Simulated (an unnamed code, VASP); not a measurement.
# What r²SCAN cost for MgAgH3

The system is a crystal of composition MgAgH3. A relaxation of cell and atoms at the r²SCAN+rVV10 level (10 atoms, 8×8×4 k mesh) needed 91 min in VASP, with 1 MPI rank on an AMD EPYC (Zen 5).

Starting cell: 10 atoms, space group Cmcm, edges of 4.810, 4.810 and 7.154 Å, angles of 90°, 90° and 144.7°, 9.55 Å³ per atom. Relaxation of cell and atoms, computed with VASP 6.6.1. Settings: plane waves to 600 eV with PAW (Ag, H, Mg); an 8×8×4 k mesh; no spin polarisation. r²SCAN+rVV10 took 91 min with 1 MPI rank on an AMD EPYC (Zen 5). Result: relaxed volume 9.69 Å³/atom, gap 1.00 eV.

The time of r²SCAN+rVV10 includes a first step with PBE, which took 2.2 min.

Starting cell: 10 atoms, space group Cmcm, edges of 5.431, 5.431 and 7.489 Å, angles of 90°, 90° and 145.9°, 12.38 Å³ per atom. Relaxation of cell and atoms, computed with the unnamed code. Further output: fields on a grid. Settings: plane waves to 420 eV with PAW; an 8×8×4 k mesh; no spin polarisation; PBEsol. Result: relaxed volume 9.55 Å³/atom, gap 0.24 eV.

Each step of the r²SCAN+rVV10 run was launched with `mpirun -np 1 vasp_std > vasp.out`.

Each time is the wall time of a single run on a host shared with other jobs, which makes it rough. The unnamed code was a development build of December 2026. Gaps are read on the k mesh, which can miss the band edges. Results belong to these settings; their convergence is not shown here.
